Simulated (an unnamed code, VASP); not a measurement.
# The cost of calculations on Mn3CdN

The system is a crystal of composition Mn3CdN. A run at the PBE0 level (5 atoms, 3×3×3 k mesh) took 81 s in the unnamed code, on 2 threads of an Arm Neoverse V1.

Starting cell: 5 atoms, space group Pm-3m, edges of 3.985 Å, angles of 90°, 12.65 Å³ per atom. Relaxation of cell and atoms, run with the unnamed code. Further output: populations and fields on a grid. Settings: plane waves to 500 eV with PAW; a 10×10×10 k mesh; spin-polarised. r²SCAN took 6.3 min on 1 thread of an Arm Neoverse V1. Result: relaxed volume 13.25 Å³/atom, no gap, net moment 10.40 μB.

Another cell: 5 atoms, space group Pm-3m, edges of 3.951 Å, angles of 90°, 12.33 Å³ per atom. Single point with forces, stress, DOS, Bader charges, populations and fields on a grid, run with the unnamed code. Settings: plane waves to 420 eV with PAW; a 3×3×3 k mesh; spin-polarised. PBE0 took 81 s on 2 threads of an Arm Neoverse V1. Result: no gap, pressure 22.6 GPa, net moment 3.78 μB.

Another cell: 5 atoms, space group Pm-3m, edges of 3.824 Å, angles of 90°, 11.18 Å³ per atom. Single point with populations and fields on a grid, run with VASP 6.6.1. Settings: plane waves to 600 eV with PAW (Cd, Mn_pv, N); a 10×10×10 k mesh; spin-polarised; PBEsol. Result: no gap, pressure 1.1 GPa, net moment 4.34 μB.

The PBE0 run was launched with `dft run input.yaml --threads 2 --pin off --max-ram 5120MiB --backend cpu --events-out ev --progress --plain --runs-dir out`.

Each time is the wall time of a single run on a shared host, where other jobs can slow it. The unnamed code was a development build of December 2026, and later builds may differ in speed. With spin, its times can include a search for a lower state. The 3×3×3 mesh is coarse, and a denser one would cost more. Some runs may not have reached the lowest state. Results belong to these settings; their convergence is not shown here.
